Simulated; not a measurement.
# How long does PBE0 take for CHS2Sb?

CHS2Sb (SMILES C1=[S]=[Sb][S]1) has 5 atoms, and is taken here as neutral and with spin multiplicity 3, which need not be its ground state. A run at the PBE0/def2-TZVPD level (194 basis functions) needed 99 s, on 2 threads of an Intel Xeon at 2.5 GHz (Skylake/Cascade Lake).

Neighbour distances: Sb–S 2.49 Å, C–S 1.69 Å, C–H 1.10 Å. Single point, computed with an electronic-structure code. Settings: def2-TZVPD (194 functions); unrestricted; core potential. PBE0 took 99 s on 2 threads of an Intel Xeon at 2.5 GHz (Skylake/Cascade Lake). Result: energy −1075.03549 hartree.

Another geometry was used too. Neighbour distances: Sb–S 2.48 Å, C–S 1.68 Å, C–H 1.07 Å. Single point, computed with an electronic-structure code. Settings: def2-SVP (81 functions); unrestricted; no search from other starts; core potential. r²SCAN-D4 took 5.7 s on 2 threads of an Intel Xeon at 2.5 GHz (Skylake/Cascade Lake). Result: energy −1075.04216 hartree.

The PBE0/def2-TZVPD run was launched with `dft run input.yaml --threads 2 --pin off --max-ram 4350MiB --events-out events.jsonl --progress --plain --runs-dir runs`.

Each time is the wall time of a single run on a shared host, where other jobs can slow it. The times of the program are those of a development build of December 2026. Unless noted, its times include a search for a lower state from other starts. The results hold for the settings shown, and need not be converged.
